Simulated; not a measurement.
# What r²SCAN and CCSD(T) cost for C4H7F3Si

C4H7F3Si (SMILES FC(F)(F)C1CC1[SiH3]) has 15 atoms, and is taken here as neutral and with spin multiplicity 1. A run at the CCSD(T)/def2-SVP level (151 basis functions) took 62 s, on 2 threads of an Intel Xeon Platinum 8488C (Sapphire Rapids). Every run below took under five minutes.

Neighbour distances include: Si–C 1.87 Å, C–F 1.34 to 1.35 Å, C–C 1.50 to 1.52 Å, Si–H 1.49 Å. Single points, computed with an electronic-structure code. Hardware for each run: 2 threads of an Intel Xeon Platinum 8488C (Sapphire Rapids).
- PBE0 (def2-SVPD, 229 functions; also forces): 9.9 s; energy −744.65221 hartree, HOMO–LUMO gap 9.32 eV, dipole 2.12 D
- MP2 (def2-TZVPP, 357 functions; 12 frozen orbitals): 17 s; energy −744.50890 hartree, correlation energy −1.52568 hartree
- CCSD(T) (def2-SVP, 151 functions; 12 frozen orbitals): 62 s; energy −743.62165 hartree, correlation energy −1.28301 hartree

No ratio to PBE0/def2-SVPD is drawn for MP2/def2-TZVPP or CCSD(T)/def2-SVP, since the runs differ in settings.

Another geometry was used too. Neighbour distances include: Si–C 1.90 Å, C–F 1.34 to 1.35 Å, C–C 1.50 to 1.51 Å, Si–H 1.46 Å. Single point, computed with an electronic-structure code. Settings: def2-SVP (151 functions); no search from other starts. r²SCAN-D4 took 3.3 s on 2 threads of an Intel Xeon Platinum 8488C (Sapphire Rapids). Result: energy −744.96211 hartree, HOMO–LUMO gap 8.40 eV.

The CCSD(T)/def2-SVP run was launched with `dft run input.yaml --threads 2 --pin off --max-ram 5220MiB --events-out events.jsonl --progress --plain --runs-dir runs`.

Times are wall-clock times, each measured once on a shared host, where other jobs can slow it. The program was a development build of December 2026, and later builds may differ in speed. Unless noted, its times include a search for a lower state from other starts. The results hold for the settings shown, and need not be converged.
